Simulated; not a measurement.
# The cost of calculations on C3H5FMg

C3H5FMg has 10 atoms, and is taken here as neutral and with spin multiplicity 1. A run at the CCSD(T)/def2-SVP level (99 basis functions) took 12 s, on 2 threads of an Arm Neoverse V1. Every run below took under a minute.

Neighbour distances: Mg–F 1.78 Å, Mg–C 2.18 to 2.43 Å, C–C 1.39 to 1.44 Å, C–H 1.10 to 1.11 Å. Single points, computed with an electronic-structure code. Hardware for each run: 2 threads of an Arm Neoverse V1.

| Method | Basis | Energy (hartree) | Correlation energy (hartree) | Wall time | Notes |
| --- | --- | --- | --- | --- | --- |
| MP2 | def2-TZVPP (226 functions) | −416.64047 | −0.96182 | 4.8 s | 5 frozen orbitals |
| CCSD(T) | def2-SVP (99 functions) | −416.05095 | −0.69952 | 12 s | 5 frozen orbitals |

No ratio is drawn from the two times, since the runs differ in settings.

The CCSD(T)/def2-SVP run was launched with `dft run input.yaml --threads 2 --pin off --max-ram 4350MiB --events-out events.jsonl --progress --plain --runs-dir runs`.

Times are wall-clock times, each measured once on a shared host, where other jobs can slow it. The program was a development build of December 2026, and later builds may differ in speed. Unless noted, its times include a search for a lower state from other starts. Results belong to these settings; their convergence is not shown here.
